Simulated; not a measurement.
# The cost of calculations on C7H5NS

C7H5NS (SMILES C#Cc1ncc(C=C)s1) has 14 atoms, and is taken here as neutral and with spin multiplicity 1. A run at the CCSD(T)/def2-SVP level (155 basis functions) took 2.3 min, on 2 threads of an Intel Xeon at 2.5 GHz (Skylake/Cascade Lake). Every run below took under five minutes.

Neighbour distances: C–S 1.73 to 1.75 Å, C–N 1.31 to 1.35 Å, C–C 1.21 to 1.45 Å, C–H 1.07 to 1.10 Å. Single points, run with an electronic-structure code. Hardware for each run: 2 threads of an Intel Xeon at 2.5 GHz (Skylake/Cascade Lake).

| Method | Basis | Energy (hartree) | Correlation energy (hartree) | Wall time | Notes |
| --- | --- | --- | --- | --- | --- |
| MP2 | def2-TZVPP (360 functions) | −721.44979 | −1.45888 | 63 s | 13 frozen orbitals |
| CCSD(T) | def2-SVP (155 functions) | −720.78513 | −1.29493 | 2.3 min | 13 frozen orbitals |

No ratio is drawn from the two times, since the runs differ in settings.

Another geometry was used too. Neighbour distances: C–S 1.74 to 1.76 Å, C–N 1.29 to 1.34 Å, C–C 1.20 to 1.44 Å, C–H 1.05 to 1.08 Å. Single point, computed with an electronic-structure code. Settings: def2-SVP (155 functions); no search from other starts. r²SCAN-D4 took 6.9 s on 2 threads of an Intel Xeon at 2.5 GHz (Skylake/Cascade Lake). Result: energy −722.01925 hartree, HOMO–LUMO gap 3.13 eV.

The CCSD(T)/def2-SVP run was launched with `dft run input.yaml --threads 2 --pin off --max-ram 5220MiB --events-out events.jsonl --progress --plain --runs-dir runs`.

Times are wall-clock times, each measured once on a host shared with other jobs, which makes it rough. The times of the program are those of a development build of December 2026. Unless noted, its times include a search for a lower state from other starts. The results hold for the settings shown, and need not be converged.
